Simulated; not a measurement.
# Timings for C2H3ClSi: PBE, CCSD(T) and more

C2H3ClSi has 7 atoms, and is taken here as neutral and with spin multiplicity 1. A run at the CCSD(T)/def2-TZVPP level (188 basis functions) needed 32 s, on 2 threads of an AMD EPYC 7B13 (Zen 3). Every run below took under a minute.

Neighbour distances: Si–Cl 2.09 Å, C–C 1.20 Å, Si–H 1.53 Å, C–H 1.06 to 1.07 Å. No bond of normal length joins SiHCl and C2H2, which come within 2.79 Å. Single points, computed with an electronic-structure code. Settings: def2-TZVPP (188 functions). Hardware for each run: 2 threads of an AMD EPYC 7B13 (Zen 3).

| Method | Energy (hartree) | Correlation energy (hartree) | HOMO–LUMO gap (eV) | Wall time | Notes |
| --- | --- | --- | --- | --- | --- |
| PBE-D4 | −827.22322 | – | – | 1.6 s |  |
| r²SCAN-D4 | −827.54984 | – | – | 3.0 s |  |
| B3LYP-D4 | −827.71427 | – | – | 1.9 s |  |
| PBE0-D4 | −827.28911 | – | 4.04 | 2.5 s |  |
| ωB97M-V | −827.58982 | – | – | 6.0 s |  |
| CCSD(T) | −826.55762 | −0.67654 | – | 32 s | 12 frozen orbitals |

With matching settings and hardware, r²SCAN-D4 took about 1.9 times as long as PBE-D4, ωB97M-V about 3.9 times and CCSD(T) about 20 times.

The CCSD(T) run was launched with `dft run in.yaml --threads 2 --pin off --events-out ev --progress --plain --max-ram 4352MiB`.

Times are wall-clock times, each measured once on a shared host, where other jobs can slow it. The program was a development build of December 2026, and later builds may differ in speed. Unless noted, its times include a search for a lower state from other starts. Results belong to these settings; their convergence is not shown here.
